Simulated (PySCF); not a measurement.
# How long does TPSSh take for C2N2S2Tb?

C2N2S2Tb has 7 atoms, and is taken here with a charge of +1 and with spin multiplicity 1. A run at the TPSSh level (125 basis functions) finished in 9.4 s in PySCF, on 2 threads of an Intel Xeon 6975P-C (Granite Rapids), building on an earlier run. Every run below took under ten seconds.

Neighbour distances: Tb–N 2.09 Å, Tb–C 3.30 Å, C–S 1.55 Å, C–N 1.22 Å. Single points with forces, computed with PySCF 2.14.0. Settings: Tb lcecp-1-SVP with ECP54, N def2-SVP, C def2-SVP, S def2-SVP (125 functions); density fitting; 8 f electrons in the core, outside the multiplicity; started from an earlier run. Hardware for each run: 2 threads of an Intel Xeon 6975P-C (Granite Rapids).

| Method | Energy (hartree) | HOMO–LUMO gap (eV) | Wall time |
| --- | --- | --- | --- |
| BP86 | −1018.21160 | 2.40 | 7.4 s |
| TPSSh | −1018.10234 | 3.04 | 9.4 s |

No cost ratio is given, because of a start from an earlier run.

The TPSSh run was launched with `OMP_NUM_THREADS=2 python run.py`.

Times are wall-clock times, each measured once on a host shared with other jobs, which makes it rough. Results belong to these settings; their convergence is not shown here.
